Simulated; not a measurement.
How long does PBE0 take for VNH3O2F?

VNH3O2F has 8 atoms, and is taken here as neutral and with spin multiplicity 1. A run at the PBE0-D4/def2-TZVP level (187 basis functions) needed 19 s, on 1 thread of an Arm Neoverse N1.

Neighbour distances include: V–F 1.74 Å, V–O 1.55 to 1.76 Å, V–N 1.81 Å, O–H 0.96 Å. No bond of normal length joins VNH2O2F and H, which come within 1.36 Å. Single point with forces, computed with an electronic-structure code. Settings: def2-TZVP (187 functions). PBE0-D4 took 19 s on 1 thread of an Arm Neoverse N1. Result: energy −1250.57384 hartree, dipole 3.15 D.

Another geometry was used too. Neighbour distances include: V–F 1.73 Å, V–O 1.51 to 1.75 Å, V–N 1.80 Å, O–H 0.94 Å. No bond of normal length joins VNH2O2F and H, which come within 1.39 Å. Single point with forces, run with an electronic-structure code. Settings: def2-TZVP (187 functions). HF took 7.2 s on 1 thread of an AMD EPYC 7R13 (Zen 3). Result: energy −1248.32451 hartree, dipole 3.17 D.

The PBE0-D4 run was launched with:
    dft run input.yaml --threads 1 --pin off --max-ram 2560MiB --backend cpu --events-out ev --progress --plain --runs-dir out

Times are wall-clock times, each measured once on a host shared with other jobs, which makes it rough. The program was a development build of December 2026, and later builds may differ in speed. Unless noted, its times include a search for a lower state from other starts. Results belong to these settings; their convergence is not shown here.
